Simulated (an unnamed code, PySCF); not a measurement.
# Timings for C6H5PS: CCSD(T) and more

C6H5PS (SMILES C#CPc1cccs1) has 13 atoms, and is taken here as neutral and with spin multiplicity 1. A run at the CCSD(T)/def2-SVP level (145 basis functions) needed 26 s in the unnamed code, on 4 threads of an Arm Neoverse V1.

Neighbour distances include: C–S 1.72 to 1.74 Å, C–P 1.76 to 1.82 Å, C–C 1.20 to 1.41 Å, P–H 1.41 Å. TDDFT calculations with polarisability, run with PySCF 2.14.0 (with in-house routines). Settings: density fitting. Hardware for each run: 1 thread of an Arm Neoverse V1.
- LDA (6-31++G**, 182 functions; 6 singlets and 2 triplets; Tamm–Dancoff): lowest singlet excitation 4.23 eV, HOMO–LUMO gap 3.92 eV
- PBE (def2-SVPD, 211 functions; 1 singlet and 5 triplets; Tamm–Dancoff): lowest singlet excitation 4.33 eV, HOMO–LUMO gap 3.96 eV
- PBE0 (def2-SVPD, 211 functions; 6 singlets and 2 triplets; also fields on a grid): lowest singlet excitation 4.88 eV, HOMO–LUMO gap 5.78 eV

No ratio to PBE/def2-SVPD is drawn for PBE0/def2-SVPD, since the runs differ in settings.

Another geometry was used too. Neighbour distances include: C–S 1.72 to 1.74 Å, C–P 1.77 to 1.82 Å, C–C 1.22 to 1.42 Å, P–H 1.43 Å. Single points, run with the unnamed code. Each one ran with 4 threads of an Arm Neoverse V1.
- MP2 (def2-TZVPP, 340 functions; 16 frozen orbitals): 11 s; energy −969.66283 hartree, correlation energy −1.25788 hartree
- CCSD(T) (def2-SVP, 145 functions; 16 frozen orbitals): 26 s; energy −969.00924 hartree, correlation energy −1.12133 hartree

No cost ratio is given, since the runs differ in settings.

Another geometry was used too. Neighbour distances include: C–S 1.72 to 1.74 Å, C–P 1.77 to 1.82 Å, C–C 1.20 to 1.41 Å, P–H 1.40 Å. Single point, run with the unnamed code. Settings: def2-SVP (145 functions); no search from other starts. r²SCAN-D4 took 2.0 s on 4 threads of an Arm Neoverse V1. Result: energy −970.50836 hartree.

The CCSD(T)/def2-SVP run was launched with `dft run input.yaml --threads 4 --pin off --max-ram 7830MiB --events-out events.jsonl --progress --plain --runs-dir runs`.

Times are wall-clock times, each measured once on a shared host, where other jobs can slow it. The unnamed code was a development build of December 2026, and later builds may differ in speed. Unless noted, its times include a search for a lower state from other starts. The results hold for the settings shown, and need not be converged.
